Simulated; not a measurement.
# What HF and r²SCAN cost for C4H8GaNO

C4H8GaNO has 15 atoms, and is taken here as neutral and with spin multiplicity 1. A run at the r²SCAN-D4/def2-SVP level (156 basis functions) needed 6.0 s, on 2 threads of an Intel Xeon at 2.5 GHz (Skylake/Cascade Lake). Every run below took under ten seconds.

Neighbour distances include: Ga–O 2.10 Å, Ga–C 2.02 to 2.06 Å, C–O 1.42 to 1.47 Å, C–N 1.15 Å. Single points, run with an electronic-structure code. Each one ran with 2 threads of an Intel Xeon at 2.5 GHz (Skylake/Cascade Lake).
- r²SCAN-D4 (def2-SVP, 156 functions; no search from other starts): 6.0 s; energy −2211.37927 hartree, HOMO–LUMO gap 5.54 eV
- HF (STO-3G, 56 functions): 1.6 s; energy −2182.71103 hartree

No ratio is drawn from the two times, since the runs differ in settings.

The r²SCAN-D4/def2-SVP run was launched with `dft run input.yaml --threads 2 --pin off --max-ram 5220MiB --events-out events.jsonl --progress --plain --runs-dir runs`.

Times are wall-clock times, each measured once on a host shared with other jobs, which makes it rough. The times of the program are those of a development build of December 2026. Unless noted, its times include a search for a lower state from other starts. The results hold for the settings shown, and need not be converged.
